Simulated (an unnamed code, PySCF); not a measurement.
# What r²SCAN cost for C5H9F

C5H9F (SMILES CC(F)C1CC1) has 15 atoms, and is taken here as neutral and with spin multiplicity 1.

Neighbour distances: C–F 1.39 Å, C–C 1.50 to 1.52 Å, C–H 1.08 to 1.10 Å. Single points, computed with the unnamed code. Hardware for each run: 2 threads of an Intel Xeon at 2.5 GHz (Skylake/Cascade Lake).

| Method | Basis | Energy (hartree) | Wall time | Notes |
| --- | --- | --- | --- | --- |
| r²SCAN-D4 | def2-SVP (129 functions) | −295.37719 | 5.4 s | no search from other starts |
| HF | STO-3G (39 functions) | −290.27816 | 1.1 s |  |

No ratio is drawn from the two times, since the runs differ in settings.

Neighbour distances: C–F 1.39 Å, C–C 1.50 to 1.52 Å, C–H 1.08 to 1.10 Å. TDDFT calculation with polarisability, computed with PySCF 2.14.0 (with in-house routines). Settings: Sadlej pVTZ (225 functions); density fitting; CAM-B3LYP (3 singlets and 2 triplets). Result: lowest singlet excitation 7.68 eV, HOMO–LUMO gap 10.17 eV.

The r²SCAN-D4/def2-SVP run was launched with `dft run input.yaml --threads 2 --pin off --max-ram 4350MiB --events-out events.jsonl --progress --plain --runs-dir runs`.

Times are wall-clock times, each measured once on a shared host, where other jobs can slow it. The unnamed code was a development build of December 2026, and later builds may differ in speed. Unless noted, its times include a search for a lower state from other starts. Results belong to these settings; their convergence is not shown here.
